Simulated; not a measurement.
# Timings for CHBCl2: PBE, CCSD(T) and more

CHBCl2 has 5 atoms, and is taken here as neutral and with spin multiplicity 1. A run at the CCSD(T)/def2-TZVPP level (160 basis functions) took 12 s, on 2 threads of an Intel Xeon Platinum 8581C (Emerald Rapids). Every run below took under a minute.

Neighbour distances: C–Cl 1.61 Å, B–Cl 1.70 Å, B–C 1.32 Å, Cl–H 1.34 Å. Single points, run with an electronic-structure code. Settings: def2-TZVPP (160 functions). Each run used 2 threads of an Intel Xeon Platinum 8581C (Emerald Rapids).

| Method | Energy (hartree) | Correlation energy (hartree) | HOMO–LUMO gap (eV) | Wall time | Notes |
| --- | --- | --- | --- | --- | --- |
| PBE-D4 | −983.39669 | – | – | 0.80 s |  |
| r²SCAN-D4 | −983.75038 | – | – | 1.6 s |  |
| B3LYP-D4 | −983.88920 | – | – | 1.2 s |  |
| PBE0-D4 | −983.46755 | – | 4.26 | 1.2 s |  |
| ωB97M-V | −983.77504 | – | – | 3.0 s |  |
| CCSD(T) | −982.71018 | −0.71185 | – | 12 s | 12 frozen orbitals |

With matching settings and hardware, ωB97M-V took about 1.9 times as long as r²SCAN-D4, and CCSD(T) about 7.4 times.

The CCSD(T) run was launched with `dft run in.yaml --threads 2 --pin off --events-out ev --progress --plain --max-ram 4352MiB`.

Each time is the wall time of a single run on a shared host, where other jobs can slow it. The program was a development build of December 2026, and later builds may differ in speed. Unless noted, its times include a search for a lower state from other starts. Results belong to these settings; their convergence is not shown here.
